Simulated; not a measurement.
# What HF and r²SCAN cost for SiPH5O2

SiPH5O2 (SMILES O=[PH](O)[SiH3]) has 9 atoms, and is taken here as neutral and with spin multiplicity 1. A run at the r²SCAN-D4/def2-SVP level (89 basis functions) needed 2.8 s, on 1 thread of an Intel Xeon at 2.7 GHz. Every run below took under ten seconds.

Neighbour distances include: Si–P 2.23 Å, P–O 1.47 to 1.62 Å, P–H 1.40 Å, Si–H 1.46 Å. Single points, run with an electronic-structure code. Hardware for each run: 1 thread of an Intel Xeon at 2.7 GHz.
- r²SCAN-D4 (def2-SVP, 89 functions; no search from other starts): 2.8 s; energy −783.86439 hartree, HOMO–LUMO gap 5.88 eV
- HF (STO-3G, 33 functions): 0.43 s; energy −772.97473 hartree

No ratio is drawn from the two times, since the runs differ in settings.

The r²SCAN-D4/def2-SVP run was launched with `dft run input.yaml --threads 1 --pin off --max-ram 2610MiB --events-out events.jsonl --progress --plain --runs-dir runs`.

Times are wall-clock times, each measured once on a host shared with other jobs, which makes it rough. The times of the program are those of a development build of December 2026. Unless noted, its times include a search for a lower state from other starts. Results belong to these settings; their convergence is not shown here.
